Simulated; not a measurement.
# C5H6F2Se: results and run times by method

C5H6F2Se (SMILES FC1C=C[Se]C(F)C1) has 14 atoms, and is taken here as neutral and with spin multiplicity 1. A run at the CCSD(T)/def2-SVP level (160 basis functions) finished in 40 s, on 4 threads of an Intel Xeon Platinum 8488C (Sapphire Rapids). Every run below took under a minute.

Neighbour distances: C–Se 1.89 to 1.97 Å, C–F 1.38 to 1.39 Å, C–C 1.34 to 1.52 Å, C–H 1.09 to 1.11 Å. Single points, computed with an electronic-structure code. Hardware for each run: 4 threads of an Intel Xeon Platinum 8488C (Sapphire Rapids).
- MP2 (def2-TZVPP, 349 functions; 16 frozen orbitals): 16 s; energy −2793.26094 hartree, correlation energy −1.58189 hartree
- CCSD(T) (def2-SVP, 160 functions; 16 frozen orbitals): 40 s; energy −2792.27410 hartree, correlation energy −1.35877 hartree

No ratio is drawn from the two times, since the runs differ in settings.

Another geometry was used too. Neighbour distances: C–Se 1.89 to 1.98 Å, C–F 1.37 to 1.38 Å, C–C 1.33 to 1.53 Å, C–H 1.08 to 1.10 Å. Single point, computed with an electronic-structure code. Settings: def2-SVP (160 functions); no search from other starts. r²SCAN-D4 took 1.7 s on 4 threads of an Intel Xeon Platinum 8488C (Sapphire Rapids). Result: energy −2794.56037 hartree.

The CCSD(T)/def2-SVP run was launched with `dft run input.yaml --threads 4 --pin off --max-ram 7830MiB --events-out events.jsonl --progress --plain --runs-dir runs`.

Times are wall-clock times, each measured once on a host shared with other jobs, which makes it rough. The program was a development build of December 2026, and later builds may differ in speed. Unless noted, its times include a search for a lower state from other starts. The results hold for the settings shown, and need not be converged.
